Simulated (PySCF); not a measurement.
Timings for C5H11BO3: KT2 and PBE0

C5H11BO3 (SMILES CC(C)C1COB(O)O1) has 20 atoms, and is taken here as neutral and with spin multiplicity 1. An NMR calculation at the PBE0/pcSseg-1 level (208 basis functions) needed 60 s in PySCF, on 1 thread of an Intel Xeon at 2.7 GHz. Every run below took under five minutes.

Neighbour distances include: C–O 1.41 to 1.42 Å, B–O 1.35 to 1.37 Å, C–C 1.52 to 1.54 Å, O–H 0.96 Å. NMR calculations, run with PySCF 2.14.0 (with in-house routines). Settings: pcSseg-1 (208 functions); density fitting. Each run used 1 thread of an Intel Xeon at 2.7 GHz.

Method  Mean C shielding (ppm)  Mean H shielding (ppm)  HOMO–LUMO gap (eV)  Wall time  Notes
KT2     135.2                   29.25                   6.78                80 s
PBE0    137.9                   29.18                   9.52                60 s       continuum solvent, dimethylsulfoxide

No cost ratio is given, since the runs differ in settings.

Each time is the wall time of a single run on a shared host, where other jobs can slow it. Results belong to these settings; their convergence is not shown here.
